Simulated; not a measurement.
C5H5FO2S at 3 levels of theory: results, times and hardware

C5H5FO2S (SMILES CC(=S)C1(F)OCC1=O) has 14 atoms, and is taken here as neutral and with spin multiplicity 1. A run at the CCSD(T)/def2-SVP level (155 basis functions) finished in 2.9 min, on 2 threads of an Intel Xeon at 2.5 GHz (Skylake/Cascade Lake).

Neighbour distances include: C–S 1.62 Å, C–F 1.36 Å, C–O 1.18 to 1.43 Å, C–C 1.49 to 1.56 Å. Single points, computed with an electronic-structure code. Each one ran with 2 threads of an Intel Xeon at 2.5 GHz (Skylake/Cascade Lake).

Method   Basis                       Energy (hartree)  Correlation energy (hartree)  Wall time  Notes
MP2      def2-TZVPP (360 functions)  −840.73902        −1.67414                      65 s       13 frozen orbitals
CCSD(T)  def2-SVP (155 functions)    −839.83428        −1.42974                      2.9 min    13 frozen orbitals

No cost ratio is given, since the runs differ in settings.

Another geometry was used too. Neighbour distances include: C–S 1.62 Å, C–F 1.37 Å, C–O 1.18 to 1.43 Å, C–C 1.49 to 1.56 Å. Single point, computed with an electronic-structure code. Settings: def2-SVP (155 functions); no search from other starts. r²SCAN-D4 took 6.3 s on 2 threads of an Intel Xeon at 2.5 GHz (Skylake/Cascade Lake). Result: energy −841.24555 hartree, HOMO–LUMO gap 2.07 eV.

The CCSD(T)/def2-SVP run was launched with:
    dft run input.yaml --threads 2 --pin off --max-ram 5220MiB --events-out events.jsonl --progress --plain --runs-dir runs

Times are wall-clock times, each measured once on a shared host, where other jobs can slow it. The times of the program are those of a development build of December 2026. Unless noted, its times include a search for a lower state from other starts. Results belong to these settings; their convergence is not shown here.
